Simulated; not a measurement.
Timings for Fe2C: PBE and r²SCAN

The system is a crystal of composition Fe2C. A relaxation of cell and atoms at the r²SCAN level (6 atoms, 6×6×6 k mesh) needed 97 s, on 1 thread of a virtual AMD Turin (Zen 5). Every run below took under five minutes.

Starting cell: 6 atoms, space group Fd-3m, edges of 4.220 Å, angles of 60°, 8.86 Å³ per atom. Relaxations of cell and atoms, computed with an electronic-structure code. Further output: populations. Settings: a 6×6×6 k mesh; spin-polarised.

Method  Basis        Relaxed volume (Å³/atom)  Gap (eV)  Net moment (μB)  Wall time  Hardware
PBE     PAW, 420 eV  10.98                     none      7.85             59 s       1 thread, Intel Xeon Platinum 8259CL (Cascade Lake)
r²SCAN  PAW, 500 eV  11.62                     none      10.68            97 s       1 thread, virtual AMD Turin (Zen 5)

No ratio is drawn from the two times, since the runs differ in hardware and settings.

The r²SCAN run was launched with:
    dft run input.yaml --threads 1 --pin off --max-ram 3072MiB --backend cpu --events-out ev --progress --plain --runs-dir out

Times are wall-clock times, each measured once on a host shared with other jobs, which makes it rough. The times of the program are those of a development build of December 2026. Some runs may not have reached the lowest state. The results hold for the settings shown, and need not be converged.
